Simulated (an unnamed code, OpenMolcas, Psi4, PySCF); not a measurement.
# How long does CCSD(T) take for C2H7NSi?

C2H7NSi (SMILES C=NC[SiH3]) has 11 atoms, and is taken here as neutral and with spin multiplicity 1. A run at the CCSD(T)/cc-pVDZ level (95 basis functions) finished in 35 s in the unnamed code, on 1 thread of an Arm Neoverse V1.

Neighbour distances: Si–C 1.89 Å, C–N 1.26 to 1.44 Å, Si–H 1.48 to 1.49 Å, C–H 1.09 to 1.10 Å. Single points, computed with the unnamed code. Settings: cc-pVDZ (95 functions).

| Method | Energy (hartree) | Correlation energy (hartree) | HOMO–LUMO gap (eV) | Wall time | Hardware | Notes |
| --- | --- | --- | --- | --- | --- | --- |
| PBE | −424.29443 | – | 4.47 | 8.7 s | 1 thread, Arm Neoverse V1 |  |
| SVWN5 | −422.24584 | – | 4.30 | 6.3 s | 1 thread, Arm Neoverse V1 |  |
| r²SCAN | −424.51847 | – | 4.99 | 17 s | 1 thread, Arm Neoverse V1 |  |
| HF | −423.16237 | – | 14.62 | 4.2 s | 1 thread, Arm Neoverse V1 |  |
| B3LYP | −424.65232 | – | 6.63 | 11 s | 1 thread, Arm Neoverse V1 |  |
| PBE0 | −424.34325 | – | 7.11 | 11 s | 1 thread, Arm Neoverse V1 |  |
| ωB97M-V | −424.53180 | – | 11.77 | 93 s | 1 thread, Arm Neoverse V1 |  |
| B2PLYP | −424.34933 | – | – | 17 s | 1 thread, Arm Neoverse V1 | 8 frozen orbitals |
| MP2 | −423.70611 | −0.54374 | – | 5.1 s | 1 thread, Arm Neoverse V1 | 8 frozen orbitals |
| RPA@PBE | −424.05038 | −0.92478 | – | 16 s | 1 thread, Arm Neoverse V2 | 8 frozen orbitals |
| CCSD(T) | −423.77967 | −0.61731 | – | 35 s | 1 thread, Arm Neoverse V1 | 8 frozen orbitals |

With matching settings and hardware, ωB97M-V took about 11 times as long as PBE, B2PLYP about 1.9 times and MP2 about 0.59 times. A ratio under one can come from fewer iterations or a quieter host. No ratio to PBE is drawn for RPA@PBE or CCSD(T), since the runs differ in hardware or settings. MP2 gives 88 % of the correlation energy of CCSD(T).

The geometry is the same as above. Single points, computed with PySCF 2.14.0. Settings: cc-pVDZ (95 functions). Hardware for each run: 1 thread of an Intel Xeon at 2.7 GHz.

| Method | Energy (hartree) | Correlation energy (hartree) | HOMO–LUMO gap (eV) | Dipole (D) | Notes |
| --- | --- | --- | --- | --- | --- |
| PBE | −424.29443 | – | 4.47 | 1.22 |  |
| r²SCAN | −424.51847 | – | 4.99 | 1.30 |  |
| PBE0 | −424.34325 | – | 7.11 | 1.36 |  |
| B2PLYP | −424.34933 | – | – | – | 8 frozen orbitals |
| CCSD(T) | −423.77967 | −0.61731 | – | – | 8 frozen orbitals |

The geometry is the same as above. Single points, run with OpenMolcas 26.06. Settings: cc-pVDZ (95 functions). Hardware for each run: 1 thread of an Intel Xeon 6975P-C (Granite Rapids).

| Method | Energy (hartree) | Correlation energy (hartree) | HOMO–LUMO gap (eV) | Dipole (D) | Notes |
| --- | --- | --- | --- | --- | --- |
| PBE | −424.29443 | – | 4.47 | 1.22 | also forces |
| r²SCAN | −424.51848 | – | 4.99 | 1.30 | also forces |
| HF | −423.16237 | – | 14.62 | 1.64 | also forces |
| B3LYP | −424.65232 | – | 6.63 | 1.30 | also forces |
| B2PLYP | −424.34933 | – | – | – | 8 frozen orbitals |
| MP2 | −423.70611 | −0.54374 | – | – | 8 frozen orbitals |
| CCSD(T) | −423.77967 | −0.61731 | – | – | 8 frozen orbitals |

MP2 gives 88 % of the correlation energy of CCSD(T).

The geometry is the same as above. Single points, computed with Psi4 1.11.

| Method | Basis | Energy (hartree) | HOMO–LUMO gap (eV) | Dipole (D) | Hardware | Notes |
| --- | --- | --- | --- | --- | --- | --- |
| PBE-D3(BJ) | def2-SVP (95 functions) | −424.11055 | 4.41 | 1.30 | 1 thread, Intel Xeon Platinum 8375C (Ice Lake) | density fitting |
| r²SCAN-D4 | def2-SVP (95 functions) | −424.32488 | 4.94 | 1.39 | 1 thread, Intel Xeon 6975P-C (Granite Rapids) | density fitting |
| TPSSh | cc-pVDZ (95 functions) | −424.66619 | 5.83 | 1.32 | 1 thread, Intel Xeon 6975P-C (Granite Rapids) | also forces |

No ratio to PBE-D3(BJ)/def2-SVP is drawn for r²SCAN-D4/def2-SVP or TPSSh/cc-pVDZ, since the runs differ in hardware and settings.

The CCSD(T)/cc-pVDZ (unnamed code) run was launched with `dft run molecule.yaml --threads 1 --pin off --max-ram 2610MiB --events-out events.jsonl --progress --plain --runs-dir runs`.

Times are wall-clock times, each measured once on a host shared with other jobs, which makes it rough. The times of the unnamed code are those of a development build of December 2026. Unless noted, its times include a search for a lower state from other starts. Results belong to these settings; their convergence is not shown here.
